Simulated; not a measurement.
# CH4AlGaGe: results and run times by method

CH4AlGaGe has 8 atoms, and is taken here as neutral and with spin multiplicity 1. A run at the r²SCAN-D4/def2-SVP level (116 basis functions) finished in 2.4 s, on 2 threads of an Intel Xeon Platinum 8259CL (Cascade Lake). Every run below took under ten seconds.

Neighbour distances include: Al–Ge 2.60 Å, Ga–Al 2.92 Å, Ge–C 1.99 Å, Ga–C 2.21 Å. Single points, run with an electronic-structure code. Each one ran with 2 threads of an Intel Xeon Platinum 8259CL (Cascade Lake).
- r²SCAN-D4 (def2-SVP, 116 functions; no search from other starts): 2.4 s; energy −4284.05549 hartree, HOMO–LUMO gap 2.06 eV
- HF (STO-3G, 54 functions): 4.2 s; energy −4231.21143 hartree

No ratio is drawn from the two times, since the runs differ in settings.

The r²SCAN-D4/def2-SVP run was launched with `dft run input.yaml --threads 2 --pin off --max-ram 4350MiB --events-out events.jsonl --progress --plain --runs-dir runs`.

Each time is the wall time of a single run on a host shared with other jobs, which makes it rough. The times of the program are those of a development build of December 2026. Unless noted, its times include a search for a lower state from other starts. The results hold for the settings shown, and need not be converged.
